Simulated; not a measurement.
# How long does CCSD(T) take for GeS4?

GeS4 has 5 atoms, and is taken here as neutral and with spin multiplicity 1. A run at the CCSD(T)/def2-TZVPP level (216 basis functions) finished in 94 s, on 4 threads of an Arm Neoverse V2, building on an earlier run.

Neighbour distances: Ge–S 2.04 to 2.23 Å, S–S 2.15 Å. Single points, computed with an electronic-structure code. Settings: no search from other starts; started from an earlier run. Each run used 4 threads of an Arm Neoverse V2.
- PBE-D4 (def2-TZVP, 196 functions; also forces): 2.1 s; energy −3668.92525 hartree, HOMO–LUMO gap 1.66 eV, dipole 1.99 D
- revPBE-D4 (def2-TZVP, 196 functions): 1.9 s; energy −3669.47562 hartree, HOMO–LUMO gap 1.70 eV
- r²SCAN-D4 (def2-TZVP, 196 functions): 4.7 s; energy −3669.78081 hartree, HOMO–LUMO gap 1.98 eV
- PBE0-D4 (def2-TZVP, 196 functions): 3.9 s; energy −3669.08717 hartree, HOMO–LUMO gap 3.64 eV
- B2PLYP (def2-TZVP, 196 functions; 29 frozen orbitals): 5.0 s; energy −3669.01621 hartree
- CCSD(T) (def2-TZVPP, 216 functions; 29 frozen orbitals): 94 s; energy −3666.59788 hartree, correlation energy −1.00834 hartree

No ratio to PBE-D4/def2-TZVP is drawn for the higher levels, since the runs differ in settings.

The CCSD(T)/def2-TZVPP run was launched with `dft run in.yaml --threads 4 --pin off --events-out ev --progress --plain --max-ram 4787MiB`.

Each time is the wall time of a single run on a host shared with other jobs, which makes it rough. The times of the program are those of a development build of December 2026. The results hold for the settings shown, and need not be converged.
